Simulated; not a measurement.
# What PBE and r²SCAN cost for KSrS2

The system is a crystal of composition KSrS2. A relaxation of cell and atoms at the r²SCAN level (4 atoms, 6×6×6 k mesh) finished in 57 s, on 2 threads of an Arm Neoverse V1, building on an earlier run. Every run below took under a minute.

Starting cell: 4 atoms, space group R-3m, edges of 4.105, 4.105 and 7.834 Å, angles of 74.8°, 105.2° and 120°, 27.24 Å³ per atom. Relaxation of cell and atoms, computed with an electronic-structure code. Further output: DOS, Bader charges, populations and fields on a grid. Settings: plane waves to 500 eV with PAW; a 6×6×6 k mesh; no spin polarisation; started from an earlier run. r²SCAN took 57 s on 2 threads of an Arm Neoverse V1. Result: relaxed volume 30.10 Å³/atom, no gap.

Starting cell: 4 atoms, space group R-3m, edges of 4.056, 4.056 and 7.720 Å, angles of 105.2°, 90° and 120°, 26.20 Å³ per atom. Relaxation of cell and atoms, computed with an electronic-structure code. Further output: DOS, Bader charges, populations and fields on a grid. Settings: plane waves to 420 eV with PAW; a 7×7×7 k mesh; no spin polarisation; started from an earlier run. PBE took 48 s on 2 threads of an Arm Neoverse N1. Result: relaxed volume 30.76 Å³/atom, no gap.

The r²SCAN run was launched with `dft run input.yaml --threads 2 --pin off --max-ram 2560MiB --backend cpu --events-out ev --progress --plain --runs-dir out`.

Times are wall-clock times, each measured once on a host shared with other jobs, which makes it rough. The program was a development build of December 2026, and later builds may differ in speed. Results belong to these settings; their convergence is not shown here.
